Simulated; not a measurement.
How long does r²SCAN take for C4H4Ca?

C4H4Ca has 9 atoms, and is taken here as neutral and with spin multiplicity 1. A run at the r²SCAN-D4/def2-SVP level (100 basis functions) needed 4.5 s, on 2 threads of an Intel Xeon at 2.5 GHz (Skylake/Cascade Lake). Every run below took under ten seconds.

Neighbour distances: Ca–C 2.35 to 3.10 Å, C–C 1.40 to 1.59 Å, C–H 1.09 Å. Single points, run with an electronic-structure code. Each one ran with 2 threads of an Intel Xeon at 2.5 GHz (Skylake/Cascade Lake).

Method     Basis                     Energy (hartree)  HOMO–LUMO gap (eV)  Wall time  Notes
r²SCAN-D4  def2-SVP (100 functions)  −831.94922        0.91                4.5 s      no search from other starts
HF         STO-3G (37 functions)     −821.67135        –                   0.84 s

No ratio is drawn from the two times, since the runs differ in settings.

The r²SCAN-D4/def2-SVP run was launched with:
    dft run input.yaml --threads 2 --pin off --max-ram 4350MiB --events-out events.jsonl --progress --plain --runs-dir runs

Times are wall-clock times, each measured once on a shared host, where other jobs can slow it. The program was a development build of December 2026, and later builds may differ in speed. Unless noted, its times include a search for a lower state from other starts. Results belong to these settings; their convergence is not shown here.
